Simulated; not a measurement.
# Timings for CHAuO2: PBE, PBE0 and more

CHAuO2 has 5 atoms, and is taken here as neutral and with spin multiplicity 3, which need not be its ground state. A run at the PBE0-D4/def2-TZVP level (139 basis functions) finished in 8.0 s, on 4 threads of an Arm Neoverse V1. Every run below took under ten seconds.

Neighbour distances: Au–O 1.94 Å, Au–C 1.86 Å, C–O 1.15 Å, O–H 0.97 Å. Single points, computed with an electronic-structure code. Settings: def2-TZVP (139 functions); unrestricted; no search from other starts; core potential. Each run used 4 threads of an Arm Neoverse V1.

| Method | Energy (hartree) | Wall time | Notes |
| --- | --- | --- | --- |
| PBE-D4 | −324.69431 | 3.8 s | started from an earlier run |
| r²SCAN-D4 | −324.81218 | 9.0 s | started from an earlier run |
| PBE0-D4 | −324.62745 | 8.0 s |  |

No ratio to PBE-D4 is drawn for r²SCAN-D4 or PBE0-D4, because of different settings or a start from an earlier run.

The PBE0-D4 run was launched with `dft run in.yaml --threads 4 --pin off --events-out ev --progress --plain --max-ram 3916MiB`.

Times are wall-clock times, each measured once on a shared host, where other jobs can slow it. The times of the program are those of a development build of December 2026. The results hold for the settings shown, and need not be converged.
